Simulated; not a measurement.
# The cost of calculations on B4F

B4F has 5 atoms, and is taken here with a charge of −1 and with spin multiplicity 1. A run at the CCSD(T)/def2-TZVPPD level (188 basis functions) needed 29 s, on 4 threads of an Arm Neoverse V1, building on an earlier run.

Neighbour distances: B–F 1.37 Å, B–B 1.55 to 1.72 Å. Single points, run with an electronic-structure code. Settings: no search from other starts. Hardware for each run: 4 threads of an Arm Neoverse V1.

| Method | Basis | Energy (hartree) | Correlation energy (hartree) | HOMO–LUMO gap (eV) | Wall time | Notes |
| --- | --- | --- | --- | --- | --- | --- |
| BLYP-D4 | def2-TZVPD (188 functions) | −199.21177 | – | 1.56 | 1.4 s | started from an earlier run |
| PBE-D4 | def2-TZVPD (188 functions) | −199.00672 | – | 1.55 | 1.4 s | started from an earlier run |
| r²SCAN-D4 | def2-TZVPD (188 functions) | −199.14286 | – | 1.77 | 2.7 s | started from an earlier run |
| HF | 6-31G (45 functions) | −197.95583 | – | 8.35 | 0.15 s |  |
| HSE06-D4 | def2-TZVPD (188 functions) | −199.00184 | – | 2.48 | 1.9 s | started from an earlier run |
| PBE0-D4 | def2-TZVPD (188 functions) | −199.01289 | – | 3.23 | 1.7 s | started from an earlier run |
| r²SCAN0-D4 | def2-TZVPD (188 functions) | −199.11643 | – | 3.34 | 3.0 s | started from an earlier run |
| B2PLYP | def2-TZVPD (188 functions) | −199.09586 | – | – | 2.9 s | 5 frozen orbitals; started from an earlier run |
| MP2 | def2-TZVPD (188 functions) | −198.77728 | −0.65440 | – | 1.7 s | 5 frozen orbitals; started from an earlier run |
| RPA@PBE | def2-TZVPD (188 functions) | −199.11110 | −1.03179 | – | 2.8 s | 5 frozen orbitals; started from an earlier run |
| CCSD(T) | def2-TZVPPD (188 functions) | −198.82745 | −0.70457 | – | 29 s | 5 frozen orbitals; started from an earlier run |

No ratio to PBE-D4/def2-TZVPD is drawn for the higher levels, because of different settings or a start from an earlier run.

The CCSD(T)/def2-TZVPPD run was launched with `dft run in.yaml --threads 4 --pin off --events-out ev --progress --plain --max-ram 3916MiB`.

Times are wall-clock times, each measured once on a shared host, where other jobs can slow it. The program was a development build of December 2026, and later builds may differ in speed. Results belong to these settings; their convergence is not shown here.
